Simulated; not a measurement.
The cost of calculations on C16H24F6MnN2O4

C16H24F6MnN2O4 has 53 atoms, and is taken here as neutral and with spin multiplicity 6, which need not be its ground state. A run at the RPA@PBE/def2-SVP level (543 basis functions) took 15 s, on one NVIDIA H100 GPU and 4 threads of an AMD EPYC 7R13 (Zen 3), building on an earlier run.

Neighbour distances include: Mn–O 2.11 to 2.12 Å, Mn–N 2.31 to 2.32 Å, C–F 1.35 to 1.36 Å, C–O 1.27 to 1.28 Å. Single points, run with an electronic-structure code. Settings: unrestricted; no search from other starts. Hardware for each run: one NVIDIA H100 GPU and 4 threads of an AMD EPYC 7R13 (Zen 3).

Method     Basis                       Energy (hartree)  Correlation energy (hartree)  Dipole (D)  Wall time  Notes
PBE-D4     def2-SVP (543 functions)    −2781.45520       –                             –           8.5 s      density fitting; started from an earlier run
r²SCAN-D4  def2-TZVP (1057 functions)  −2784.66426       –                             6.62        13 s       density fitting; started from an earlier run; also forces
HF         6-31G (327 functions)       −2774.11492       –                             –           3.7 s
B3LYP-D4   6-31G (327 functions)       −2784.35712       –                             –           8.0 s
PBE0-D4    def2-SVP (543 functions)    −2781.54705       –                             –           9.0 s      density fitting; started from an earlier run
PBE-QIDH   def2-SVP (543 functions)    −2787.86512       –                             –           34 s       33 frozen orbitals; density fitting; scalar-relativistic; also forces
MP2        def2-SVP (543 functions)    −2778.07317       −4.62091                      –           11 s       33 frozen orbitals; started from an earlier run
RPA@PBE    def2-SVP (543 functions)    −2780.27201       −7.16914                      –           15 s       33 frozen orbitals; started from an earlier run

No ratio to PBE-D4/def2-SVP is drawn for the higher levels, because of different settings or a start from an earlier run.

The RPA@PBE/def2-SVP run was launched with:
    dft run in.yaml --threads 4 --pin off --events-out ev --progress --plain --max-ram 46080MiB --backend cuda --devices 0, --max-vram 37GiB

Times are wall-clock times, each measured once on a shared host, where other jobs can slow it. Other jobs may have used the GPU too. The program was a development build of December 2026, and later builds may differ in speed. The results hold for the settings shown, and need not be converged.
